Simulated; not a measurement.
# C2H5BOSi: results and run times by method

C2H5BOSi has 10 atoms, and is taken here with a charge of +1 and with spin multiplicity 2. A run at the PBE0-D3(BJ)-ATM/6-31++G** level (124 basis functions) needed 20 s, on 2 threads of an Arm Neoverse V2. Every run below took under a minute.

Neighbour distances include: Si–C 1.84 Å, B–Si 2.02 Å, C–O 1.14 Å, B–C 1.47 to 1.62 Å. Single points with forces, computed with an electronic-structure code. Settings: unrestricted. Each run used 2 threads of an Arm Neoverse V2.

| Method | Basis | Energy (hartree) | Wall time |
| --- | --- | --- | --- |
| revPBE-D3(BJ) | def2-TZVPP (236 functions) | −468.43920 | 27 s |
| PBE0-D3(BJ)-ATM | 6-31++G** (124 functions) | −468.10567 | 20 s |

No cost ratio is given, since the runs differ in settings.

The PBE0-D3(BJ)-ATM/6-31++G** run was launched with `dft run in.yaml --threads 2 --pin off --events-out ev --progress --plain --max-ram 4352MiB`.

Times are wall-clock times, each measured once on a host shared with other jobs, which makes it rough. The program was a development build of December 2026, and later builds may differ in speed. Unless noted, its times include a search for a lower state from other starts. Results belong to these settings; their convergence is not shown here.
